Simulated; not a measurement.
# How long does CCSD(T) take for ZnSiO2?

ZnSiO2 has 4 atoms, and is taken here as neutral and with spin multiplicity 1. A run at the CCSD(T)/def2-TZVP level (147 basis functions) needed 2.6 min, on 1 thread of an Intel Xeon at 2.5 GHz (Skylake/Cascade Lake). Every run below took under five minutes.

Neighbour distances: Zn–O 2.08 Å, Si–O 1.53 to 1.56 Å. Single points, run with an electronic-structure code. Each run used 1 thread of an Intel Xeon at 2.5 GHz (Skylake/Cascade Lake).

| Method | Basis | Energy (hartree) | Correlation energy (hartree) | HOMO–LUMO gap (eV) | Dipole (D) | Wall time | Notes |
| --- | --- | --- | --- | --- | --- | --- | --- |
| PBE0 | def2-TZVPD (174 functions) | −2218.89047 | – | 2.36 | 2.19 | 19 s | also forces |
| CCSD(T) | def2-TZVP (147 functions) | −2217.72939 | −1.21651 | – | – | 2.6 min | 12 frozen orbitals |

No ratio is drawn from the two times, since the runs differ in settings.

Another geometry was used too. Neighbour distances: Zn–O 2.24 Å, Si–O 1.50 to 1.51 Å. Single point, run with an electronic-structure code. Settings: def2-SVP (77 functions); no search from other starts. r²SCAN-D4 took 4.9 s on 1 thread of an Intel Xeon at 2.5 GHz (Skylake/Cascade Lake). Result: energy −2218.74449 hartree, HOMO–LUMO gap 1.41 eV.

The CCSD(T)/def2-TZVP run was launched with `dft run input.yaml --threads 1 --pin off --max-ram 2610MiB --events-out events.jsonl --progress --plain --runs-dir runs`.

Times are wall-clock times, each measured once on a host shared with other jobs, which makes it rough. The program was a development build of December 2026, and later builds may differ in speed. Unless noted, its times include a search for a lower state from other starts. The results hold for the settings shown, and need not be converged.
